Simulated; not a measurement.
Timings for Si2NH8OF: PBE and B3LYP

Si2NH8OF has 13 atoms, and is taken here as neutral and with spin multiplicity 1. A geometry optimisation at the B3LYP-D4/6-31G* level (99 basis functions) needed 77 s, on 2 threads of an Arm Neoverse V1.

Neighbour distances at the start include: Si–O 1.66 to 1.68 Å, Si–N 1.71 Å, Si–H 1.48 to 1.49 Å, F–H 0.93 Å. No bond of normal length joins Si2NH7O and HF, which come within 2.21 Å. Geometry optimisation, computed with an electronic-structure code. Settings: 6-31G* (99 functions). B3LYP-D4 took 77 s on 2 threads of an Arm Neoverse V1. Result: energy −813.72524 hartree, dipole 2.27 D.

Neighbour distances at the start include: Si–O 1.66 to 1.68 Å, Si–N 1.80 Å, Si–H 1.50 to 1.51 Å, F–H 0.92 Å. No bond of normal length joins Si2NH7O and HF, which come within 2.30 Å. Geometry optimisation, computed with an electronic-structure code. Settings: def2-SVP (118 functions). PBE took 15 s on 2 threads of an Intel Xeon 6975P-C (Granite Rapids). Result: energy −812.79772 hartree, dipole 3.59 D.

The B3LYP-D4/6-31G* run was launched with:
    dft run input.yaml --threads 2 --pin off --max-ram 3072MiB --backend cpu --events-out ev --progress --plain --runs-dir out

Each time is the wall time of a single run on a shared host, where other jobs can slow it. The program was a development build of December 2026, and later builds may differ in speed. Unless noted, its times include a search for a lower state from other starts. Results belong to these settings; their convergence is not shown here.
